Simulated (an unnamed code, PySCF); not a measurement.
# C3H3ClN2: results and run times by method

C3H3ClN2 (SMILES Clc1ncc[nH]1) has 9 atoms, and is taken here as neutral and with spin multiplicity 1. A run at the CCSD(T)/def2-SVP level (103 basis functions) finished in 18 s in the unnamed code, on 2 threads of an Intel Xeon at 2.5 GHz (Skylake/Cascade Lake).

Neighbour distances include: C–Cl 1.72 Å, C–N 1.30 to 1.38 Å, C–C 1.38 Å, N–H 1.01 Å. Single points, computed with the unnamed code. Hardware for each run: 2 threads of an Intel Xeon at 2.5 GHz (Skylake/Cascade Lake).

| Method | Basis | Energy (hartree) | Correlation energy (hartree) | Wall time | Notes |
| --- | --- | --- | --- | --- | --- |
| MP2 | def2-TZVPP (239 functions) | −684.88948 | −1.06270 | 16 s | 10 frozen orbitals |
| CCSD(T) | def2-SVP (103 functions) | −684.32759 | −0.91363 | 18 s | 10 frozen orbitals |

No cost ratio is given, since the runs differ in settings.

Another geometry was used too. Neighbour distances include: C–Cl 1.69 Å, C–N 1.30 to 1.38 Å, C–C 1.36 Å, N–H 1.01 Å. The geometry need not be a minimum. NMR calculation, computed with PySCF 2.14.0 (with in-house routines). Settings: pcSseg-1 (124 functions); density fitting; PBE0. Result: mean C shielding 52.5 ppm, mean H shielding 24.29 ppm, HOMO–LUMO gap 7.08 eV.

Another geometry was used too. Neighbour distances include: C–Cl 1.69 Å, C–N 1.30 to 1.37 Å, C–C 1.36 Å, N–H 1.01 Å. Single point, run with the unnamed code. Settings: def2-SVP (103 functions); no search from other starts. r²SCAN-D4 took 4.5 s on 2 threads of an Intel Xeon at 2.5 GHz (Skylake/Cascade Lake). Result: energy −685.35452 hartree, HOMO–LUMO gap 5.53 eV.

The CCSD(T)/def2-SVP run was launched with `dft run input.yaml --threads 2 --pin off --max-ram 5220MiB --events-out events.jsonl --progress --plain --runs-dir runs`.

Times are wall-clock times, each measured once on a host shared with other jobs, which makes it rough. The unnamed code was a development build of December 2026, and later builds may differ in speed. Unless noted, its times include a search for a lower state from other starts. The results hold for the settings shown, and need not be converged.
